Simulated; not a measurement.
# How long does r²SCAN take for CsPbBr3?

The system is a crystal of composition CsPbBr3. A relaxation of cell and atoms at the r²SCAN+rVV10 level (10 atoms, 4×4×4 k mesh) needed 2.9 min, on 4 threads of an Arm Neoverse V1.

Starting cell: 10 atoms, space group R3c, edges of 8.156 Å, angles of 61.4°, 39.59 Å³ per atom. Relaxation of cell and atoms, computed with an electronic-structure code. Settings: plane waves to 500 eV with PAW; a 4×4×4 k mesh; no spin polarisation. r²SCAN+rVV10 took 2.9 min on 4 threads of an Arm Neoverse V1. Result: relaxed volume 39.71 Å³/atom, gap 2.16 eV.

Starting cell: 10 atoms, space group R3c, edges of 8.394 Å, angles of 58.7°, 40.61 Å³ per atom. Relaxation of cell and atoms, computed with an electronic-structure code. Further output: fields on a grid. Settings: plane waves to 420 eV with PAW; a 4×4×4 k mesh; no spin polarisation. PBEsol took 65 s on 4 threads of an Arm Neoverse V1. Result: relaxed volume 39.59 Å³/atom, gap 1.88 eV.

The r²SCAN+rVV10 run was launched with `dft run input.yaml --threads 4 --pin off --max-ram 4608MiB --backend cpu --events-out ev --progress --plain --runs-dir out`.

Each time is the wall time of a single run on a host shared with other jobs, which makes it rough. The times of the program are those of a development build of December 2026. Gaps are read on the k mesh, which can miss the band edges. Results belong to these settings; their convergence is not shown here.
